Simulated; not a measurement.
# What HF and r²SCAN cost for BSiPH2F2

BSiPH2F2 (SMILES BP=[Si](F)F) has 7 atoms, and is taken here as neutral and with spin multiplicity 1. A run at the r²SCAN-D4/def2-SVP level (88 basis functions) needed 2.0 s, on 1 thread of an AMD EPYC 7R43 (Zen 3). Every run below took under ten seconds.

Neighbour distances: Si–P 2.10 Å, Si–F 1.59 to 1.61 Å, B–P 1.84 Å, B–H 1.17 Å. Single points, computed with an electronic-structure code. Hardware for each run: 1 thread of an AMD EPYC 7R43 (Zen 3).

| Method | Basis | Energy (hartree) | HOMO–LUMO gap (eV) | Wall time | Notes |
| --- | --- | --- | --- | --- | --- |
| r²SCAN-D4 | def2-SVP (88 functions) | −856.12153 | 3.78 | 2.0 s | no search from other starts |
| HF | STO-3G (35 functions) | −844.10177 | – | 0.22 s |  |

No ratio is drawn from the two times, since the runs differ in settings.

The r²SCAN-D4/def2-SVP run was launched with `dft run input.yaml --threads 1 --pin off --max-ram 2610MiB --events-out events.jsonl --progress --plain --runs-dir runs`.

Times are wall-clock times, each measured once on a shared host, where other jobs can slow it. The times of the program are those of a development build of December 2026. Unless noted, its times include a search for a lower state from other starts. The results hold for the settings shown, and need not be converged.
